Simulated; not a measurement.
# Si8O16Cl: results and run times by method

The system is a supercell of composition Si8O16Cl. A run at the HSE06 level (25 atoms, 1×1×1 shifted k mesh) took 28 s, on 8 threads of an Arm Neoverse V2, building on an earlier run. Every run below took under a minute.

Cell: 25 atoms, edges of 8.726, 8.726 and 7.186 Å, angles of 65.7°, 65.7° and 48.6°, 14.65 Å³ per atom. Single points with forces, run with an electronic-structure code. Settings: a 1×1×1 shifted k mesh; spin-polarised; total moment held. Each run used 8 threads of an Arm Neoverse V2.

| Method | Basis | Gap (eV) | Largest force (eV/Å) | Net moment (μB) | Wall time | Notes |
| --- | --- | --- | --- | --- | --- | --- |
| LDA | PAW (an earlier set), 420 eV | 0.86 | 0.368 | 1.00 | 2.7 s |  |
| PBE | PAW (an earlier set), 550 eV | 1.14 | 0.021 | 1.00 | 4.0 s |  |
| r²SCAN | PAW (an earlier set), 500 eV | 1.70 | 0.316 | 1.00 | 6.7 s |  |
| HSE06 | PAW (an earlier set), 420 eV | 2.93 | 0.388 | 1.00 | 28 s | started from an earlier run; also populations, field gradients and analysis of states |

No ratio to PBE is drawn for r²SCAN or HSE06, since the runs differ in settings. The gap is 2.07 eV wider with HSE06 than with LDA.

The HSE06 run was launched with `dft run input.yaml --threads 8 --pin off --max-ram 19783MiB --backend cpu --events-out ev --progress --plain --runs-dir out`.

Times are wall-clock times, each measured once on a shared host, where other jobs can slow it. The program was a development build of December 2026, and later builds may differ in speed. With spin, its times can include a search for a lower state. Gaps lie between the cell's highest filled and lowest empty level on the k mesh. The 1×1×1 mesh is coarse, and a denser one would cost more. The results hold for the settings shown, and need not be converged.
